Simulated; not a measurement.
# What LDA and r²SCAN cost for LaTi6Si16

The system is a supercell of composition LaTi6Si16. A run at the r²SCAN level (23 atoms, 5×3×3 k mesh) finished in 28 s, on 4 threads of an Intel Xeon 6975P-C (Granite Rapids). Every run below took under a minute.

Cell: 23 atoms, edges of 5.950, 9.814 and 9.568 Å, angles of 75.7°, 53.1° and 51.2°, 14.80 Å³ per atom. Single points with forces, run with an electronic-structure code. Settings: a 5×3×3 k mesh; no spin polarisation. Each one ran with 4 threads of an Intel Xeon 6975P-C (Granite Rapids).
- LDA (plane waves to 420 eV with PAW (an earlier set)): 12 s; no gap, largest force 0.171 eV/Å
- PBEsol (plane waves to 420 eV with PAW (an earlier set)): 12 s; no gap, largest force 0.075 eV/Å
- r²SCAN (plane waves to 500 eV with PAW (an earlier set)): 28 s; no gap, largest force 0.317 eV/Å

No ratio to LDA is drawn for r²SCAN, since the runs differ in settings.

The r²SCAN run was launched with `dft run input.yaml --threads 4 --pin off --max-ram 9420MiB --backend cpu --events-out ev --progress --plain --runs-dir out`.

Each time is the wall time of a single run on a host shared with other jobs, which makes it rough. The times of the program are those of a development build of December 2026. Results belong to these settings; their convergence is not shown here.
